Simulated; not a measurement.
# How long does r²SCAN take for Na3AgO2?

The system is a crystal of composition Na3AgO2. A relaxation of cell and atoms at the r²SCAN+rVV10 level (6 atoms, 6×6×4 k mesh) finished in 17 s, on 2 threads of an AMD EPYC 9R45 (Zen 5). Every run below took under a minute.

Starting cell: 6 atoms, space group P-3m1, edges of 3.949, 3.949 and 5.844 Å, angles of 90°, 90° and 120°, 13.15 Å³ per atom. Relaxation of cell and atoms, run with an electronic-structure code. Settings: plane waves to 500 eV with PAW; a 6×6×4 k mesh; no spin polarisation. r²SCAN+rVV10 took 17 s on 2 threads of an AMD EPYC 9R45 (Zen 5). Result: relaxed volume 12.77 Å³/atom, gap 0.84 eV.

Starting cell: 6 atoms, space group P-3m1, edges of 3.936, 3.936 and 6.409 Å, angles of 90°, 90° and 120°, 14.34 Å³ per atom. Relaxation of cell and atoms, computed with an electronic-structure code. Further output: fields on a grid. Settings: plane waves to 420 eV with PAW; a 6×6×4 k mesh; no spin polarisation. PBEsol took 6.8 s on 2 threads of an AMD EPYC 9R45 (Zen 5). Result: relaxed volume 13.15 Å³/atom, gap 0.32 eV.

The r²SCAN+rVV10 run was launched with `dft run input.yaml --threads 2 --pin off --max-ram 2211MiB --backend cpu --events-out ev --progress --plain --runs-dir out`.

Times are wall-clock times, each measured once on a shared host, where other jobs can slow it. The times of the program are those of a development build of December 2026. Gaps are read on the k mesh, which can miss the band edges. Results belong to these settings; their convergence is not shown here.
